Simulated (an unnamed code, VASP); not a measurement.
# What PBE and HSE06 cost for AgTlS2

The system is a crystal of composition AgTlS2. A run at the HSE06 level (4 atoms, 4×4×2 k mesh) needed 19 min in VASP, with 1 MPI rank on an Intel Xeon Platinum 8488C (Sapphire Rapids).

Cell: 4 atoms, space group P-4m2, edges of 4.138, 4.138 and 6.002 Å, angles of 90°, 25.70 Å³ per atom. Single points with forces and stress, computed with VASP 6.6.1. Settings: no spin polarisation.
- LDA (plane waves to 520 eV with PAW (Ag, S, Tl_d); 6×6×4 mesh; also fields on a grid): 33 s with 1 MPI rank on an Intel Xeon Platinum 8481C (Sapphire Rapids); no gap, pressure −3.5 GPa, largest force 0.262 eV/Å
- PBE (plane waves to 520 eV with PAW (Ag, S, Tl_d); 6×6×4 mesh): 39 s with 1 MPI rank on an Intel Xeon Platinum 8481C (Sapphire Rapids); no gap, pressure 1.5 GPa, largest force 0.163 eV/Å
- r²SCAN (plane waves to 520 eV with PAW (Ag, S, Tl_d); 6×6×4 mesh; also fields on a grid): 2.0 min with 1 MPI rank on an Intel Xeon Platinum 8481C (Sapphire Rapids); no gap, pressure −0.1 GPa, largest force 0.014 eV/Å
- HSE06 (plane waves to 520 eV with PAW (Ag, S, Tl_d); 4×4×2 mesh; also fields on a grid): 19 min with 1 MPI rank on an Intel Xeon Platinum 8488C (Sapphire Rapids); gap 0.29 eV, pressure −0.3 GPa, largest force 0.331 eV/Å
- PBE0 (plane waves to 400 eV with PAW (Ag, S, Tl_d); 4×4×2 mesh; also fields on a grid): 13 min with 1 MPI rank on an Intel Xeon (Emerald Rapids); gap 0.98 eV, pressure −0.6 GPa, largest force 0.348 eV/Å

On like hardware and at like settings, r²SCAN took about 3.5 times as long as LDA. No ratio to LDA is drawn for HSE06 or PBE0, since the runs differ in hardware and settings. The times of r²SCAN, HSE06 and PBE0 include a first step with PBE, which took 30 s, 22 s and 12 s.

Starting cell: 8 atoms, space group P-4m2, edges of 4.200, 4.200 and 11.542 Å, angles of 90°, 25.45 Å³ per atom. Relaxation of cell and atoms, computed with the unnamed code. Settings: plane waves to 500 eV with PAW; a 6×6×2 k mesh; no spin polarisation; r²SCAN+rVV10. Result: relaxed volume 25.83 Å³/atom, no gap.

Each step of the HSE06 run was launched with `mpirun -np 1 vasp_std > vasp.out`.

Each time is the wall time of a single run on a shared host, where other jobs can slow it. Gaps are read on the k mesh, which can miss the band edges. Results belong to these settings; their convergence is not shown here.
